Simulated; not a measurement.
# What r²SCAN and CCSD(T) cost for Si2PH3

Si2PH3 (SMILES [SiH]1=P[SiH2]1) has 6 atoms, and is taken here as neutral and with spin multiplicity 1. A run at the CCSD(T)/def2-TZVP level (129 basis functions) needed 22 s, on 1 thread of an Intel Xeon at 2.5 GHz (Skylake/Cascade Lake). Every run below took under a minute.

Neighbour distances: Si–P 2.08 to 2.29 Å, Si–Si 2.22 Å, Si–H 1.49 Å. Single points, computed with an electronic-structure code. Hardware for each run: 1 thread of an Intel Xeon at 2.5 GHz (Skylake/Cascade Lake).

| Method | Basis | Energy (hartree) | Correlation energy (hartree) | HOMO–LUMO gap (eV) | Dipole (D) | Wall time | Notes |
| --- | --- | --- | --- | --- | --- | --- | --- |
| PBE0 | def2-TZVPD (156 functions) | −921.75011 | – | 4.37 | 1.65 | 11 s | also forces |
| CCSD(T) | def2-TZVP (129 functions) | −920.75093 | −0.43161 | – | – | 22 s | 15 frozen orbitals |

No cost ratio is given, since the runs differ in settings.

Another geometry was used too. Neighbour distances: Si–P 2.16 to 2.23 Å, Si–Si 2.30 Å, Si–H 1.47 Å. Single point, run with an electronic-structure code. Settings: def2-SVP (69 functions); no search from other starts. r²SCAN-D4 took 3.6 s on 1 thread of an Intel Xeon at 2.5 GHz (Skylake/Cascade Lake). Result: energy −921.71925 hartree.

The CCSD(T)/def2-TZVP run was launched with `dft run input.yaml --threads 1 --pin off --max-ram 2610MiB --events-out events.jsonl --progress --plain --runs-dir runs`.

Times are wall-clock times, each measured once on a shared host, where other jobs can slow it. The program was a development build of December 2026, and later builds may differ in speed. Unless noted, its times include a search for a lower state from other starts. The results hold for the settings shown, and need not be converged.
